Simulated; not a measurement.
# BGeNH at 12 levels of theory: results, times and hardware

BGeNH has 4 atoms, and is taken here with a charge of +1 and with spin multiplicity 3, which need not be its ground state. A run at the CCSDT(Q)/cc-pVDZ level (60 basis functions) took 1.8 min, on 1 thread of an Arm Neoverse V1.

Neighbour distances: B–Ge 1.97 Å, B–N 1.24 Å, N–H 0.99 Å. Single points, computed with an electronic-structure code. Settings: cc-pVDZ (60 functions). Hardware for each run: 1 thread of an Arm Neoverse V1.

| Method | Energy (hartree) | Correlation energy (hartree) | Wall time | Notes |
| --- | --- | --- | --- | --- |
| PBE | −2156.35609 | – | 11 s | unrestricted |
| r²SCAN | −2156.71101 | – | 29 s | unrestricted |
| HF | −2154.69928 | – | 6.0 s | unrestricted |
| B3LYP | −2156.81805 | – | 11 s | unrestricted |
| PBE0 | −2156.40889 | – | 6.0 s | unrestricted |
| ωB97M-V | −2156.63077 | – | 15 s | unrestricted |
| B2PLYP | −2156.28102 | – | 5.5 s | 16 frozen orbitals; unrestricted |
| RPA@PBE | −2155.13077 | −0.47293 | 18 s | 16 frozen orbitals; unrestricted |
| SC-NEVPT2(10,10) | −2154.96586 | – | 42 s | frozen core; restricted open-shell |
| CCSD | −2154.99633 | −0.29705 | 30 s | 16 frozen orbitals; unrestricted |
| CCSD(T) | −2155.00961 | −0.31034 | 31 s | 16 frozen orbitals; unrestricted |
| CCSDT(Q) | −2155.01332 | −0.31404 | 1.8 min | 16 frozen orbitals; unrestricted |

No ratio to PBE is drawn for the higher levels, because of different settings or searches for a lower state. ⟨S²⟩ of the unrestricted determinant reaches 2.28, against 2.00 for a pure spin state. CCSDT(Q) lies 3.71 millihartree below CCSD(T). The T1 diagnostic reaches 0.064, so coupled cluster is less dependable here than usual.

The CCSDT(Q) run was launched with `dft run in.yaml --threads 1 --pin off --events-out ev --progress --plain --max-ram 2393MiB`.

Times are wall-clock times, each measured once on a host shared with other jobs, which makes it rough. The program was a development build of December 2026, and later builds may differ in speed. Unless noted, its times include a search for a lower state from other starts. The results hold for the settings shown, and need not be converged.
